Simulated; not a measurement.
# Ge62As at 2 levels of theory: results, times and hardware

The system is a supercell of composition Ge62As. A run at the HSE06 level (63 atoms, 1×1×1 shifted k mesh) needed 2.9 min, on one NVIDIA H100 GPU and 4 threads of an AMD EPYC 7R13 (Zen 3). Every run below took under five minutes.

Cell: 63 atoms, edges of 11.351 Å, angles of 90°, 23.22 Å³ per atom. Single point with forces, populations, fields on a grid and analysis of states, computed with an electronic-structure code. Settings: plane waves to 420 eV with PAW; a 1×1×1 shifted k mesh; spin-polarised; symmetry off. HSE06 took 2.9 min on one NVIDIA H100 GPU and 4 threads of an AMD EPYC 7R13 (Zen 3). Result: largest force 0.172 eV/Å.

At one k point in this cell, the results of HSE06 may be off.

Starting cell: 63 atoms, edges of 11.351 Å, angles of 90°, 23.22 Å³ per atom. Its atoms' positions may differ from those above. Relaxation of the atoms, run with an electronic-structure code. Further output: populations. Settings: plane waves to 420 eV with PAW; a 1×1×1 shifted k mesh; spin-polarised; symmetry off. PBEsol took 13 s on one NVIDIA H100 GPU and 4 threads of an AMD EPYC 7R13 (Zen 3). Result: gap 0.08 eV, net moment 1.00 μB.

The HSE06 run was launched with `dft run in.yaml --threads 4 --pin off --max-ram 42750MiB --runs-dir r --events-out ev --progress --plain --backend cuda --devices 0, --max-vram 37GiB`.

Each time is the wall time of a single run on a shared host, where other jobs can slow it. Other jobs may have used the GPU too. The program was a development build of December 2026, and later builds may differ in speed. With spin, its times can include a search for a lower state. Gaps lie between the cell's highest filled and lowest empty level on the k mesh. Some runs may not have reached the lowest state. Results belong to these settings; their convergence is not shown here.
